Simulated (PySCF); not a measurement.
# CH4BCl2O: results and run times by method

CH4BCl2O (SMILES O[BH-](Cl)CCl) has 9 atoms, and is taken here with a charge of −1 and with spin multiplicity 1. A TDDFT calculation at the PBE0/def2-SVPD level (149 basis functions) took 11 s in PySCF, on 1 thread of an Arm Neoverse V2.

Neighbour distances include: C–Cl 1.78 Å, B–Cl 1.97 Å, B–O 1.42 Å, B–C 1.65 Å. TDDFT calculations with polarisability, run with PySCF 2.14.0 (with in-house routines). Settings: density fitting. Each run used 1 thread of an Arm Neoverse V2.
- PBE0 (def2-SVPD, 149 functions; 6 singlets and 2 triplets): 11 s; lowest singlet excitation 5.66 eV, HOMO–LUMO gap 6.69 eV
- WP04 (pcSseg-0, 61 functions; 6 singlets and 2 triplets): 3.4 s; lowest singlet excitation 6.87 eV, HOMO–LUMO gap 7.38 eV

No cost ratio is given, since the runs differ in settings.

Each time is the wall time of a single run on a shared host, where other jobs can slow it. The results hold for the settings shown, and need not be converged.
